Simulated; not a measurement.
What PBE and CCSD(T) cost for C2H2AlS

C2H2AlS has 6 atoms, and is taken here with a charge of −1 and with spin multiplicity 1. A run at the CCSD(T)/def2-TZVPPD level (207 basis functions) finished in 21 s, on 2 threads of an Intel Xeon 6975P-C (Granite Rapids).

Neighbour distances include: C–S 1.69 Å, Al–C 2.10 to 2.30 Å, C–C 1.26 Å, S–H 1.36 Å. Single points, run with an electronic-structure code. Settings: def2-TZVPPD (207 functions). Each one ran with 2 threads of an Intel Xeon 6975P-C (Granite Rapids).

Method     Energy (hartree)  Correlation energy (hartree)  HOMO–LUMO gap (eV)  Wall time  Notes
PBE-D4     −717.61115        –                             –                   1.6 s
r²SCAN-D4  −717.90604        –                             –                   2.5 s
B3LYP-D4   −718.05905        –                             –                   2.0 s
PBE0-D4    −717.65986        –                             3.09                2.1 s
ωB97M-V    −717.93866        –                             –                   5.5 s
CCSD(T)    −716.92531        −0.63896                      –                   21 s       12 frozen orbitals

At the same numerical settings on the same kind of machine, r²SCAN-D4 took about 1.6 times as long as PBE-D4, ωB97M-V about 3.4 times and CCSD(T) about 13 times.

The CCSD(T) run was launched with:
    dft run in.yaml --threads 2 --pin off --events-out ev --progress --plain --max-ram 4352MiB

Each time is the wall time of a single run on a host shared with other jobs, which makes it rough. The program was a development build of December 2026, and later builds may differ in speed. Unless noted, its times include a search for a lower state from other starts. The results hold for the settings shown, and need not be converged.
